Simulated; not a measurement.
# The cost of calculations on CH3ClSi2

CH3ClSi2 has 7 atoms, and is taken here as neutral and with spin multiplicity 1. A run at the CCSD(T)/def2-TZVPP level (199 basis functions) took 59 s, on 2 threads of an Arm Neoverse V2. Every run below took under five minutes.

Neighbour distances: Si–Cl 2.43 Å, C–Cl 1.85 Å, Si–C 1.72 to 1.83 Å, Si–H 1.49 Å. Single points, computed with an electronic-structure code. Settings: def2-TZVPP (199 functions). Hardware for each run: 2 threads of an Arm Neoverse V2.

| Method | Energy (hartree) | Correlation energy (hartree) | HOMO–LUMO gap (eV) | Wall time | Notes |
| --- | --- | --- | --- | --- | --- |
| PBE-D4 | −1078.52602 | – | – | 2.6 s |  |
| r²SCAN-D4 | −1078.94602 | – | – | 7.0 s |  |
| B3LYP-D4 | −1079.12542 | – | – | 3.8 s |  |
| PBE0-D4 | −1078.61512 | – | 4.44 | 3.9 s |  |
| ωB97M-V | −1078.97696 | – | – | 13 s |  |
| CCSD(T) | −1077.58463 | −0.65116 | – | 59 s | 16 frozen orbitals |

With matching settings and hardware, r²SCAN-D4 took about 2.7 times as long as PBE-D4, ωB97M-V about 4.8 times and CCSD(T) about 23 times.

The CCSD(T) run was launched with `dft run in.yaml --threads 2 --pin off --events-out ev --progress --plain --max-ram 4352MiB`.

Times are wall-clock times, each measured once on a shared host, where other jobs can slow it. The program was a development build of December 2026, and later builds may differ in speed. Unless noted, its times include a search for a lower state from other starts. Results belong to these settings; their convergence is not shown here.
